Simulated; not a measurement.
# The cost of calculations on MgAlH2O

MgAlH2O has 5 atoms, and is taken here with a charge of −1 and with spin multiplicity 1. A run at the CCSD(T)/def2-TZVPPD level (157 basis functions) needed 2.0 min, on 2 threads of an Arm Neoverse V1. Every run below took under five minutes.

Neighbour distances: Mg–Al 2.77 Å, O–H 0.97 to 0.98 Å. No bond of normal length joins H2O and MgAl, which come within 2.96 Å. Single points, run with an electronic-structure code. Settings: def2-TZVPPD (157 functions). Hardware for each run: 2 threads of an Arm Neoverse V1.

| Method | Energy (hartree) | Correlation energy (hartree) | HOMO–LUMO gap (eV) | Wall time | Notes |
| --- | --- | --- | --- | --- | --- |
| PBE-D4 | −518.61495 | – | – | 4.5 s |  |
| r²SCAN-D4 | −518.84154 | – | – | 8.5 s |  |
| B3LYP-D4 | −518.99660 | – | – | 7.5 s |  |
| PBE0-D4 | −518.64520 | – | 1.10 | 7.5 s |  |
| ωB97M-V | −518.88056 | – | – | 29 s |  |
| CCSD(T) | −518.12092 | −0.59357 | – | 2.0 min | 7 frozen orbitals |

With matching settings and hardware, r²SCAN-D4 took about 1.9 times as long as PBE-D4, ωB97M-V about 6.4 times and CCSD(T) about 26 times. The highest filled level lies above zero in at least one run, where the extra charge is then held only by the finite basis.

The CCSD(T) run was launched with `dft run in.yaml --threads 2 --pin off --events-out ev --progress --plain --max-ram 4352MiB`.

Each time is the wall time of a single run on a shared host, where other jobs can slow it. The program was a development build of December 2026, and later builds may differ in speed. Unless noted, its times include a search for a lower state from other starts. The results hold for the settings shown, and need not be converged.
